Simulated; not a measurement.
# What PBEsol and r²SCAN cost for LiCuF4

The system is a crystal of composition LiCuF4. A relaxation of cell and atoms at the r²SCAN+rVV10 level (6 atoms, 8×8×8 k mesh) finished in 79 s, on 2 threads of an Arm Neoverse V1.

Starting cell: 6 atoms, space group R-3m, edges of 5.455 Å, angles of 39.9°, 10.04 Å³ per atom. Relaxation of cell and atoms, computed with an electronic-structure code. Settings: plane waves to 500 eV with PAW; an 8×8×8 k mesh; no spin polarisation. r²SCAN+rVV10 took 79 s on 2 threads of an Arm Neoverse V1. Result: relaxed volume 9.81 Å³/atom, no gap.

Starting cell: 6 atoms, space group P1, edges of 5.496, 5.440 and 5.461 Å, angles of 40.2°, 39.6° and 39.7°, 10.05 Å³ per atom. Relaxation of cell and atoms, run with an electronic-structure code. Settings: plane waves to 420 eV with PAW; a 6×6×6 k mesh; no spin polarisation. PBEsol took 5.1 min on 2 threads of an Arm Neoverse V1. Result: relaxed volume 11.56 Å³/atom, gap 1.25 eV.

The r²SCAN+rVV10 run was launched with `dft run input.yaml --threads 2 --pin off --max-ram 2211MiB --backend cpu --events-out ev --progress --plain --runs-dir out`.

Each time is the wall time of a single run on a host shared with other jobs, which makes it rough. The program was a development build of December 2026, and later builds may differ in speed. Gaps are read on the k mesh, which can miss the band edges. The results hold for the settings shown, and need not be converged.
